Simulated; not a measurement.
# AlBH4SO: results and run times by method

AlBH4SO (SMILES [BH2][Al]([OH])[SH]) has 8 atoms, and is taken here as neutral and with spin multiplicity 1. A run at the CCSD(T)/def2-TZVPP level (202 basis functions) took 77 s, on 2 threads of an Arm Neoverse V1. Every run below took under five minutes.

Neighbour distances include: Al–S 2.20 Å, Al–O 1.70 Å, Al–B 2.12 Å, S–H 1.34 Å. Single points, run with an electronic-structure code. Settings: def2-TZVPP (202 functions). Each one ran with 2 threads of an Arm Neoverse V1.

| Method | Energy (hartree) | Correlation energy (hartree) | HOMO–LUMO gap (eV) | Wall time | Notes |
| --- | --- | --- | --- | --- | --- |
| PBE-D4 | −742.78799 | – | – | 4.2 s |  |
| r²SCAN-D4 | −743.11325 | – | – | 6.5 s |  |
| B3LYP-D4 | −743.28234 | – | – | 4.1 s |  |
| PBE0-D4 | −742.85313 | – | 5.10 | 5.5 s |  |
| ωB97M-V | −743.14369 | – | – | 13 s |  |
| CCSD(T) | −742.11698 | −0.65596 | – | 77 s | 12 frozen orbitals |

On like hardware and at like settings, r²SCAN-D4 took about 1.5 times as long as PBE-D4, ωB97M-V about 3.1 times and CCSD(T) about 18 times.

The CCSD(T) run was launched with `dft run in.yaml --threads 2 --pin off --events-out ev --progress --plain --max-ram 4352MiB`.

Times are wall-clock times, each measured once on a shared host, where other jobs can slow it. The times of the program are those of a development build of December 2026. Unless noted, its times include a search for a lower state from other starts. The results hold for the settings shown, and need not be converged.
